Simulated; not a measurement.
CHNa at 10 levels of theory: results, times and hardware

CHNa has 3 atoms, and is taken here with a charge of +1 and with spin multiplicity 4, which need not be its ground state. A run at the CCSD(T)/def2-QZVPP level (145 basis functions) took 2.9 s, on 4 threads of an Arm Neoverse V2. Every run below took under ten seconds.

Neighbour distances: Na–C 2.19 Å, C–H 1.10 Å. Single points, computed with an electronic-structure code. Settings: def2-QZVPP (145 functions); unrestricted.

Method   Energy (hartree)  Correlation energy (hartree)  Wall time  Hardware                    Notes
BLYP     −200.53508        –                             2.7 s      1 thread, Arm Neoverse V2
PBE      −200.38050        –                             2.4 s      1 thread, Arm Neoverse V2
B97M-V   −200.51756        –                             9.5 s      1 thread, Arm Neoverse V2
r²SCAN   −200.51541        –                             4.3 s      1 thread, Arm Neoverse V2
HF       −199.96239        –                             0.90 s     1 thread, Arm Neoverse V2
B3LYP    −200.56545        –                             3.1 s      1 thread, Arm Neoverse V2
PBE0     −200.40708        –                             2.6 s      1 thread, Arm Neoverse V2
ωB97M-V  −200.51826        –                             8.5 s      1 thread, Arm Neoverse V2
B2PLYP   −200.40319        –                             4.2 s      1 thread, Arm Neoverse V2   6 frozen orbitals
CCSD(T)  −200.06472        −0.10232                      2.9 s      4 threads, Arm Neoverse V2  6 frozen orbitals

No ratio to PBE is drawn for the higher levels, because of different hardware or searches for a lower state.

The CCSD(T) run was launched with:
    dft run in.yaml --threads 4 --pin off --events-out ev --progress --plain --max-ram 9574MiB

Times are wall-clock times, each measured once on a host shared with other jobs, which makes it rough. The times of the program are those of a development build of December 2026. Unless noted, its times include a search for a lower state from other starts. Results belong to these settings; their convergence is not shown here.
